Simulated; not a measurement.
Timings for C5H4FNO2: HF and r²SCAN

C5H4FNO2 (SMILES N#CC1=COCOC1F) has 13 atoms, and is taken here as neutral and with spin multiplicity 1. A run at the r²SCAN-D4/def2-SVP level (146 basis functions) finished in 2.0 s, on 4 threads of an Arm Neoverse V2. Every run below took under ten seconds.

Neighbour distances include: C–F 1.39 Å, C–O 1.34 to 1.41 Å, C–N 1.15 Å, C–C 1.34 to 1.51 Å. Single points, computed with an electronic-structure code. Hardware for each run: 4 threads of an Arm Neoverse V2.

Method     Basis                     Energy (hartree)  Wall time  Notes
r²SCAN-D4  def2-SVP (146 functions)  −497.30203        2.0 s      no search from other starts
HF         STO-3G (49 functions)     −488.78263        0.20 s

No cost ratio is given, since the runs differ in settings.

The r²SCAN-D4/def2-SVP run was launched with:
    dft run input.yaml --threads 4 --pin off --max-ram 7830MiB --events-out events.jsonl --progress --plain --runs-dir runs

Times are wall-clock times, each measured once on a shared host, where other jobs can slow it. The program was a development build of December 2026, and later builds may differ in speed. Unless noted, its times include a search for a lower state from other starts. The results hold for the settings shown, and need not be converged.
